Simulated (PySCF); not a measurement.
# What revPBE and PBE0 cost for C3H2BrP3

C3H2BrP3 (SMILES Brc1pcpcp1) has 9 atoms, and is taken here as neutral and with spin multiplicity 1. An NMR calculation at the PBE0/pcSseg-1 level (174 basis functions) needed 25 s in PySCF, on 1 thread of an Arm Neoverse V1.

Neighbour distances: C–Br 1.94 Å, C–P 1.73 to 1.74 Å, C–H 1.09 Å. NMR calculations with field gradients and a triplet excitation, run with PySCF 2.14.0 (with in-house routines). Settings: pcSseg-1 (174 functions); density fitting. Each run used 1 thread of an Arm Neoverse V1.

| Method | Mean C shielding (ppm) | Mean H shielding (ppm) | HOMO–LUMO gap (eV) | Wall time | Notes |
| --- | --- | --- | --- | --- | --- |
| revPBE | −12.2 | 20.76 | 2.99 | 19 s | continuum solvent, acetone |
| PBE0 | −13.2 | 20.85 | 4.53 | 25 s |  |

No ratio is drawn from the two times, since the runs differ in settings.

Times are wall-clock times, each measured once on a host shared with other jobs, which makes it rough. Results belong to these settings; their convergence is not shown here.
